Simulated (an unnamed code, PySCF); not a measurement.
# C5H5NO: results and run times by method

C5H5NO (SMILES Oc1cccnc1) has 12 atoms, and is taken here as neutral and with spin multiplicity 1. A run at the CCSD(T)/def2-TZVPP level (287 basis functions) took 5.4 min in the unnamed code, on 4 threads of an Intel Xeon.

Neighbour distances include: C–O 1.35 Å, C–N 1.32 to 1.33 Å, C–C 1.38 to 1.39 Å, O–H 0.96 Å. Single points, computed with the unnamed code. Settings: def2-TZVPP (287 functions). Each run used 4 threads of an Intel Xeon.

| Method | Energy (hartree) | Correlation energy (hartree) | HOMO–LUMO gap (eV) | Dipole (D) | Wall time | Notes |
| --- | --- | --- | --- | --- | --- | --- |
| LDA | −320.89088 | – | 4.00 | – | 2.0 s |  |
| revPBE-D4 | −323.58061 | – | 4.17 | – | 3.0 s |  |
| B97M-V | −323.61355 | – | 4.54 | – | 9.0 s |  |
| r²SCAN-D4 | −323.45868 | – | 4.48 | 1.40 | 6.0 s | also forces |
| HSE06-D4 | −323.25231 | – | 5.34 | – | 6.5 s |  |
| PBE0-D4 | −323.26959 | – | 6.11 | – | 4.1 s |  |
| r²SCANh-D4 | −323.44055 | – | 5.22 | – | 8.5 s |  |
| B2PLYP | −323.37434 | – | – | – | 10 s | 7 frozen orbitals |
| MP2 | −322.89200 | −1.21552 | – | – | 8.0 s | 7 frozen orbitals |
| RPA@PBE | −323.49514 | −1.88460 | – | – | 8.0 s | 7 frozen orbitals |
| CCSD(T) | −322.96927 | −1.29280 | – | – | 5.4 min | 7 frozen orbitals |

At the same numerical settings on the same kind of machine, MP2 took about 4.1 times as long as LDA, RPA@PBE about 4.1 times and CCSD(T) about 160 times. No ratio to LDA is drawn for r²SCAN-D4, since the runs differ in settings. MP2 gives 94 % of the correlation energy of CCSD(T).

Neighbour distances include: C–O 1.35 Å, C–N 1.32 to 1.33 Å, C–C 1.38 to 1.39 Å, O–H 0.96 Å. NMR calculations, computed with PySCF 2.14.0 (with in-house routines). Settings: pcSseg-2 (322 functions); density fitting. Each run used 1 thread of an Arm Neoverse V1.

| Method | Mean C shielding (ppm) | Mean H shielding (ppm) | HOMO–LUMO gap (eV) |
| --- | --- | --- | --- |
| KT3 | 50.2 | 24.71 | 4.22 |
| ωB97X-D | 39.8 | 24.44 | 9.61 |

With matching settings and hardware, ωB97X-D took about as long as KT3.

The CCSD(T)/def2-TZVPP run was launched with `dft run in.yaml --threads 4 --pin off --events-out ev --progress --plain --max-ram 10444MiB`.

Times are wall-clock times, each measured once on a shared host, where other jobs can slow it. The times of the unnamed code are those of a development build of December 2026. Unless noted, its times include a search for a lower state from other starts. The results hold for the settings shown, and need not be converged.
